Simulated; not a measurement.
# BiAs2Te3: results and run times by method

The system is a crystal of composition BiAs2Te3. A relaxation of cell and atoms at the r²SCAN level (6 atoms, 8×8×8 k mesh) took 2.4 min, on 1 thread of an AMD EPYC 9R45 (Zen 5). Every run below took under five minutes.

Starting cell: 6 atoms, space group Immm, edges of 4.307, 6.091 and 7.461 Å, angles of 114.1°, 106.8° and 90°, 28.25 Å³ per atom. Relaxation of cell and atoms, computed with an electronic-structure code. Settings: plane waves to 500 eV with PAW; an 8×8×8 k mesh; no spin polarisation. r²SCAN took 2.4 min on 1 thread of an AMD EPYC 9R45 (Zen 5). Result: relaxed volume 28.44 Å³/atom, no gap.

Starting cell: 6 atoms, space group Immm, edges of 4.332, 6.126 and 7.503 Å, angles of 114.1°, 106.8° and 90°, 28.74 Å³ per atom. Relaxation of cell and atoms, computed with an electronic-structure code. Settings: plane waves to 420 eV with PAW; an 8×8×8 k mesh; no spin polarisation. PBE took 4.8 min on 1 thread of an Arm Neoverse V1. Result: relaxed volume 28.90 Å³/atom, no gap.

The r²SCAN run was launched with `dft run input.yaml --threads 1 --pin off --max-ram 2560MiB --backend cpu --events-out ev --progress --plain --runs-dir out`.

Times are wall-clock times, each measured once on a host shared with other jobs, which makes it rough. The program was a development build of December 2026, and later builds may differ in speed. The results hold for the settings shown, and need not be converged.
